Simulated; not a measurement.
# The cost of calculations on C2H3BK

C2H3BK (SMILES [K][C+]1[BH2-][CH+]1) has 7 atoms, and is taken here with a charge of +1 and with spin multiplicity 1. A run at the r²SCAN-D4/def2-SVP level (81 basis functions) took 4.8 s, on 1 thread of an AMD EPYC (Zen 3). Every run below took under ten seconds.

Neighbour distances include: K–C 2.66 Å, C–C 1.27 Å, B–C 1.61 to 1.71 Å, C–H 1.07 Å. Single points, computed with an electronic-structure code. Each run used 1 thread of an AMD EPYC (Zen 3).
- r²SCAN-D4 (def2-SVP, 81 functions; no search from other starts): 4.8 s; energy −702.24548 hartree
- HF (STO-3G, 31 functions): 0.60 s; energy −693.79451 hartree

No cost ratio is given, since the runs differ in settings.

The r²SCAN-D4/def2-SVP run was launched with `dft run input.yaml --threads 1 --pin off --max-ram 2610MiB --events-out events.jsonl --progress --plain --runs-dir runs`.

Times are wall-clock times, each measured once on a shared host, where other jobs can slow it. The program was a development build of December 2026, and later builds may differ in speed. Unless noted, its times include a search for a lower state from other starts. The results hold for the settings shown, and need not be converged.
